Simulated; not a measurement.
# Timings for C2H6AlF: SVWN5, ωB97M-V and more

C2H6AlF has 10 atoms, and is taken here with a charge of −1 and with spin multiplicity 2. A run at the ωB97M-V/cc-pVDZ level (90 basis functions) took 14 s, on 2 threads of an Arm Neoverse V1. Every run below took under a minute.

Neighbour distances include: Al–C 1.99 Å, C–F 1.41 Å, C–C 1.52 Å, Al–H 1.58 to 1.59 Å. Single points, run with an electronic-structure code. Each one ran with 2 threads of an Arm Neoverse V1.
- SVWN5 (ANO-RCC-VTZP, 208 functions; unrestricted; also forces): 9.5 s; energy −420.26446 hartree
- CAM-B3LYP (def2-TZVPD, 211 functions; unrestricted): 12 s; energy −422.08156 hartree
- ωB97M-V (cc-pVDZ, 90 functions; restricted open-shell; scalar-relativistic; also forces): 14 s; energy −422.45668 hartree

No ratio to SVWN5/ANO-RCC-VTZP is drawn for CAM-B3LYP/def2-TZVPD or ωB97M-V/cc-pVDZ, since the runs differ in settings.

The ωB97M-V/cc-pVDZ run was launched with `dft run in.yaml --threads 2 --pin off --events-out ev --progress --plain --max-ram 4352MiB`.

Each time is the wall time of a single run on a host shared with other jobs, which makes it rough. The program was a development build of December 2026, and later builds may differ in speed. Unless noted, its times include a search for a lower state from other starts. Results belong to these settings; their convergence is not shown here.
